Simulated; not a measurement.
# What PBE and full CI cost for SnH

SnH has 2 atoms, and is taken here with a charge of −1 and with spin multiplicity 1. A run at the full CI/def2-TZVPD level (65 basis functions) took 30 s, on one NVIDIA H100 GPU and 2 threads of an AMD EPYC 7R13 (Zen 3). Every run below took under a minute.

Neighbour distances: Sn–H 1.81 Å. The geometry need not be a minimum. Single points, computed with an electronic-structure code. Settings: core potential.

| Method | Basis | Energy (hartree) | Correlation energy (hartree) | Wall time | Hardware | Notes |
| --- | --- | --- | --- | --- | --- | --- |
| PBE | def2-TZVPD (65 functions) | −214.88334 | – | 3.9 s | 1 thread, AMD EPYC 7R13 (Zen 3) | unrestricted |
| r²SCAN | def2-TZVPD (65 functions) | −214.97139 | – | 9.0 s | 1 thread, AMD EPYC 7R13 (Zen 3) | unrestricted |
| HF | def2-TZVPD (65 functions) | −213.92230 | – | 0.88 s | 1 thread, AMD EPYC 7R13 (Zen 3) | unrestricted |
| B3LYP | def2-TZVPD (65 functions) | −214.96908 | – | 4.3 s | 1 thread, AMD EPYC 7R13 (Zen 3) | unrestricted |
| PBE0 | def2-TZVPD (65 functions) | −214.89302 | – | 3.3 s | 1 thread, AMD EPYC 7R13 (Zen 3) | unrestricted |
| ωB97M-V | def2-TZVPD (65 functions) | −214.83445 | – | 9.5 s | 1 thread, AMD EPYC 7R13 (Zen 3) | unrestricted |
| B2PLYP | def2-TZVPD (65 functions) | −214.60509 | – | 5.5 s | 1 thread, AMD EPYC 7R13 (Zen 3) | 9 frozen orbitals; unrestricted |
| MP2 | def2-SVPD (40 functions) | −213.94642 | −0.07690 | 1.3 s | 1 thread, Arm Neoverse N1 | 9 frozen orbitals; also forces |
| RPA@PBE | def2-TZVPD (65 functions) | −214.08586 | −0.18061 | 6.5 s | 1 thread, AMD EPYC 7R13 (Zen 3) | 9 frozen orbitals; unrestricted |
| SC-NEVPT2(2,2) | def2-SVPD (40 functions) | −213.96145 | – | 1.9 s | 1 thread, Arm Neoverse N1 | frozen core |
| CCSD(T) | def2-TZVPD (65 functions) | −214.00540 | −0.11989 | 1.7 s | 1 thread, AMD EPYC 7R13 (Zen 3) | 9 frozen orbitals |
| full CI | def2-TZVPD (65 functions) | −214.01103 | – | 30 s | 1 × NVIDIA H100 + 2 threads, AMD EPYC 7R13 (Zen 3) | 9 frozen orbitals |

No ratio to PBE/def2-TZVPD is drawn for the higher levels, because of different hardware or settings or searches for a lower state. The highest filled level lies above zero in at least one run, where the extra charge is then held only by the finite basis. ⟨S²⟩ of the unrestricted determinant reaches 1.04, against 0.00 for a pure spin state. A busy host probably lengthened the run of B2PLYP/def2-TZVPD.

The full CI/def2-TZVPD run was launched with `dft run in.yaml --threads 2 --pin off --events-out ev --progress --plain --max-ram 34560MiB --backend cuda --devices 0, --max-vram 37GiB`.

Each time is the wall time of a single run on a shared host, where other jobs can slow it. Other jobs may have used the GPU too. The times of the program are those of a development build of December 2026. Unless noted, its times include a search for a lower state from other starts. The results hold for the settings shown, and need not be converged.
